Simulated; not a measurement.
The cost of calculations on TiSi3

TiSi3 has 4 atoms, and is taken here as neutral and with spin multiplicity 3, which need not be its ground state. A run at the RPA@PBE/def2-TZVP level (156 basis functions) needed 5.5 s, on 4 threads of an Arm Neoverse V2, building on an earlier run.

Neighbour distances: Ti–Si 2.38 Å, Si–Si 2.46 Å. Single points, run with an electronic-structure code. Settings: def2-TZVP (156 functions); unrestricted; no search from other starts; started from an earlier run. Hardware for each run: 4 threads of an Arm Neoverse V2.

Method      Energy (hartree)  Correlation energy (hartree)  Wall time  Notes
PBE-D4      −1717.24288       –                             3.4 s
r²SCAN-D4   −1717.76538       –                             11 s
HF          −1715.08782       –                             12 s
PBE0-D4     −1717.30461       –                             6.0 s
r²SCAN0-D4  −1717.70542       –                             30 s
ωB97X-V     −1717.54945       –                             45 s
PBE-QIDH    −1716.88256       –                             14 s       20 frozen orbitals
MP2         −1715.69556       −0.60771                      7.5 s      20 frozen orbitals
RPA@PBE     −1716.10084       −1.14243                      5.5 s      20 frozen orbitals

No ratio to PBE-D4 is drawn for the higher levels, because of a start from an earlier run. ⟨S²⟩ of the unrestricted determinant reaches 3.11, against 2.00 for a pure spin state.

The RPA@PBE run was launched with:
    dft run in.yaml --threads 4 --pin off --events-out ev --progress --plain --max-ram 3916MiB

Each time is the wall time of a single run on a host shared with other jobs, which makes it rough. The times of the program are those of a development build of December 2026. Results belong to these settings; their convergence is not shown here.
